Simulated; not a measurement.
# The cost of calculations on TiH5O4F

TiH5O4F has 11 atoms, and is taken here as neutral and with spin multiplicity 1. A geometry optimisation at the B3LYP-D4/def2-SVP level (126 basis functions) finished in 1.9 min, on 4 threads of an Arm Neoverse V2. Every run below took under five minutes.

Neighbour distances at the start: Ti–O 1.78 to 1.89 Å, F–H 0.93 Å, O–H 0.96 to 0.97 Å. No bond of normal length joins TiH4O4 and HF, which come within 2.20 Å. Geometry optimisation, computed with an electronic-structure code. Settings: def2-SVP (126 functions). B3LYP-D4 took 1.9 min on 4 threads of an Arm Neoverse V2. Result: energy −1253.05195 hartree, dipole 3.39 D.

Neighbour distances at the start: Ti–O 1.76 to 1.88 Å, F–H 0.91 Å, O–H 0.94 to 0.95 Å. No bond of normal length joins TiH4O4 and HF, which come within 2.20 Å. Geometry optimisation, run with an electronic-structure code. Settings: def2-SVP (126 functions). HF took 99 s on 2 threads of an Arm Neoverse N1. Result: energy −1249.97794 hartree, dipole 2.53 D.

The B3LYP-D4 run was launched with `dft run input.yaml --threads 4 --pin off --max-ram 5120MiB --backend cpu --events-out ev --progress --plain --runs-dir out`.

Times are wall-clock times, each measured once on a shared host, where other jobs can slow it. The times of the program are those of a development build of December 2026. Unless noted, its times include a search for a lower state from other starts. Results belong to these settings; their convergence is not shown here.
